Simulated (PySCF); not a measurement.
# C6H10OSSi: results and run times by method

C6H10OSSi (SMILES C#CC1(CO[SiH3])CC1S) has 19 atoms, and is taken here as neutral and with spin multiplicity 1. A run at the B3LYP/def2-SVP level (184 basis functions) took 12 s in PySCF, on 1 thread of an AMD EPYC 7R43 (Zen 3). Every run below took under a minute.

Neighbour distances include: Si–O 1.62 Å, C–S 1.80 Å, C–O 1.39 Å, C–C 1.20 to 1.52 Å. Single point, run with PySCF 2.14.0 (with in-house routines). Settings: def2-SVP (184 functions); density fitting. B3LYP took 12 s on 1 thread of an AMD EPYC 7R43 (Zen 3). Result: energy −997.06393 hartree, HOMO–LUMO gap 6.27 eV, dipole 2.00 D.

The geometry is the same as above. NMR calculation with field gradients, computed with PySCF 2.14.0 (with in-house routines). Settings: 6-31G* (154 functions); density fitting. KT2 took 45 s on 1 thread of an AMD EPYC 7R43 (Zen 3). Result: mean C shielding 150.7 ppm, mean H shielding 29.21 ppm, HOMO–LUMO gap 4.50 eV.

Times are wall-clock times, each measured once on a shared host, where other jobs can slow it. Results belong to these settings; their convergence is not shown here.
